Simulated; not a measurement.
# Timings for C2H7AlOS: PBE and PBE0

C2H7AlOS (SMILES [CH3][AlH][O]CS) has 12 atoms, and is taken here as neutral and with spin multiplicity 1. A geometry optimisation at the PBE0/6-31G* level (97 basis functions) took 54 s, on 2 threads of an AMD EPYC 7B13 (Zen 3).

Neighbour distances at the start include: C–S 1.86 Å, Al–O 1.84 Å, Al–C 1.92 Å, C–O 1.41 Å. Geometry optimisations, run with an electronic-structure code.
- PBE-D4 (def2-SVP, 113 functions): 36 s on 4 threads of an Arm Neoverse N1; energy −795.49305 hartree, dipole 1.36 D
- PBE0 (6-31G*, 97 functions): 54 s on 2 threads of an AMD EPYC 7B13 (Zen 3); energy −795.84122 hartree, dipole 2.24 D

No cost ratio is given, since the runs differ in hardware and settings.

The PBE0/6-31G* run was launched with `dft run input.yaml --threads 2 --pin off --max-ram 3072MiB --backend cpu --events-out ev --progress --plain --runs-dir out`.

Times are wall-clock times, each measured once on a shared host, where other jobs can slow it. The program was a development build of December 2026, and later builds may differ in speed. Unless noted, its times include a search for a lower state from other starts. Results belong to these settings; their convergence is not shown here.
